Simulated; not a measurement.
How long does r²SCAN take for C4H6F2S?

C4H6F2S (SMILES CSC(F)=CCF) has 13 atoms, and is taken here as neutral and with spin multiplicity 1. A run at the r²SCAN-D4/def2-SVP level (132 basis functions) needed 1.7 s, on 4 threads of an Arm Neoverse V1.

Neighbour distances: C–S 1.76 to 1.82 Å, C–F 1.35 to 1.38 Å, C–C 1.33 to 1.49 Å, C–H 1.08 to 1.10 Å. Single points, computed with an electronic-structure code. Each run used 4 threads of an Arm Neoverse V1.

Method     Basis                     Energy (hartree)  Wall time  Notes
r²SCAN-D4  def2-SVP (132 functions)  −753.27299        1.7 s      no search from other starts
HF         STO-3G (45 functions)     −742.32946        0.16 s

No cost ratio is given, since the runs differ in settings.

The r²SCAN-D4/def2-SVP run was launched with:
    dft run input.yaml --threads 4 --pin off --max-ram 7830MiB --events-out events.jsonl --progress --plain --runs-dir runs

Times are wall-clock times, each measured once on a host shared with other jobs, which makes it rough. The times of the program are those of a development build of December 2026. Unless noted, its times include a search for a lower state from other starts. The results hold for the settings shown, and need not be converged.
